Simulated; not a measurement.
# What r²SCAN50 and MP2 cost for C3H6ClFO

C3H6ClFO has 12 atoms, and is taken here with a charge of +1 and with spin multiplicity 2. A run at the MP2/cc-pVTZ level (268 basis functions) finished in 17 s, on 4 threads of an Intel Xeon 6975P-C (Granite Rapids). Every run below took under a minute.

Neighbour distances include: C–Cl 1.84 Å, C–F 1.38 Å, C–O 1.37 Å, C–C 1.51 to 1.52 Å. Single points, computed with an electronic-structure code. Hardware for each run: 4 threads of an Intel Xeon 6975P-C (Granite Rapids).

| Method | Basis | Energy (hartree) | Correlation energy (hartree) | Wall time | Notes |
| --- | --- | --- | --- | --- | --- |
| r²SCAN50 | cc-pVDZ (118 functions) | −752.56191 | – | 10 s | restricted open-shell; no search from other starts; also forces |
| MP2 | cc-pVTZ (268 functions) | −751.81089 | −1.15397 | 17 s | 10 frozen orbitals; unrestricted; density fitting |

No ratio is drawn from the two times, since the runs differ in settings.

The MP2/cc-pVTZ run was launched with `dft run in.yaml --threads 4 --pin off --events-out ev --progress --plain --max-ram 10444MiB`.

Times are wall-clock times, each measured once on a shared host, where other jobs can slow it. The times of the program are those of a development build of December 2026. Unless noted, its times include a search for a lower state from other starts. The results hold for the settings shown, and need not be converged.
